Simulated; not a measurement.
# Timings for Ba4S4: PBE, PBE0 and more

Ba4S4 has 8 atoms, and is taken here with a charge of +1 and with spin multiplicity 2. A run at the PBE0-D4/def2-TZVP level (308 basis functions) took 3.9 min, on 4 threads of an Arm Neoverse V2. Every run below took under five minutes.

Neighbour distances: Ba–Ba 4.23 Å, Ba–S 2.96 Å. Single points, run with an electronic-structure code. Settings: def2-TZVP (308 functions); unrestricted; no search from other starts; core potential. Hardware for each run: 4 threads of an Arm Neoverse V2.
- PBE-D4 (started from an earlier run): 35 s; energy −1694.54063 hartree
- r²SCAN-D4 (started from an earlier run): 2.3 min; energy −1695.08346 hartree
- PBE0-D4: 3.9 min; energy −1694.57750 hartree

No ratio to PBE-D4 is drawn for r²SCAN-D4 or PBE0-D4, because of different settings or a start from an earlier run.

The PBE0-D4 run was launched with `dft run in.yaml --threads 4 --pin off --events-out ev --progress --plain --max-ram 6963MiB`.

Times are wall-clock times, each measured once on a host shared with other jobs, which makes it rough. The program was a development build of December 2026, and later builds may differ in speed. The results hold for the settings shown, and need not be converged.
